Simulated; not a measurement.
# C5H8AlNO at 3 levels of theory: results, times and hardware

C5H8AlNO (SMILES N#CC1C=CC[O+]1[AlH3-]) has 16 atoms, and is taken here as neutral and with spin multiplicity 1. A run at the CCSD(T)/def2-SVP level (156 basis functions) took 48 s, on 4 threads of an Arm Neoverse V1. Every run below took under a minute.

Neighbour distances include: Al–O 2.04 Å, C–O 1.45 to 1.46 Å, C–N 1.16 Å, C–C 1.33 to 1.51 Å. Single points, run with an electronic-structure code. Each run used 4 threads of an Arm Neoverse V1.
- MP2 (def2-TZVPP, 371 functions; 12 frozen orbitals): 14 s; energy −566.61071 hartree, correlation energy −1.30835 hartree
- CCSD(T) (def2-SVP, 156 functions; 12 frozen orbitals): 48 s; energy −566.02437 hartree, correlation energy −1.17245 hartree

No ratio is drawn from the two times, since the runs differ in settings.

Another geometry was used too. Neighbour distances include: Al–O 1.88 Å, C–O 1.42 Å, C–N 1.14 Å, C–C 1.32 to 1.51 Å. Single point, computed with an electronic-structure code. Settings: def2-SVP (156 functions); no search from other starts. r²SCAN-D4 took 2.8 s on 4 threads of an Arm Neoverse V1. Result: energy −567.13862 hartree.

The CCSD(T)/def2-SVP run was launched with `dft run input.yaml --threads 4 --pin off --max-ram 7830MiB --events-out events.jsonl --progress --plain --runs-dir runs`.

Times are wall-clock times, each measured once on a host shared with other jobs, which makes it rough. The program was a development build of December 2026, and later builds may differ in speed. Unless noted, its times include a search for a lower state from other starts. Results belong to these settings; their convergence is not shown here.
